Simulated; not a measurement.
# What HF and r²SCAN cost for C4H9GeN

C4H9GeN (SMILES N=C[CH]1C[CH2][GeH2]1) has 15 atoms, and is taken here as neutral and with spin multiplicity 1. A run at the r²SCAN-D4/def2-SVP level (147 basis functions) took 2.0 s, on 4 threads of an Arm Neoverse V1. Every run below took under ten seconds.

Neighbour distances include: Ge–C 2.00 Å, C–N 1.26 Å, C–C 1.47 to 1.55 Å, Ge–H 1.50 to 1.51 Å. Single points, computed with an electronic-structure code. Each one ran with 4 threads of an Arm Neoverse V1.
- r²SCAN-D4 (def2-SVP, 147 functions; no search from other starts): 2.0 s; energy −2288.98927 hartree
- HF (STO-3G, 52 functions): 0.22 s; energy −2260.32116 hartree

No cost ratio is given, since the runs differ in settings.

The r²SCAN-D4/def2-SVP run was launched with `dft run input.yaml --threads 4 --pin off --max-ram 7830MiB --events-out events.jsonl --progress --plain --runs-dir runs`.

Times are wall-clock times, each measured once on a host shared with other jobs, which makes it rough. The program was a development build of December 2026, and later builds may differ in speed. Unless noted, its times include a search for a lower state from other starts. Results belong to these settings; their convergence is not shown here.
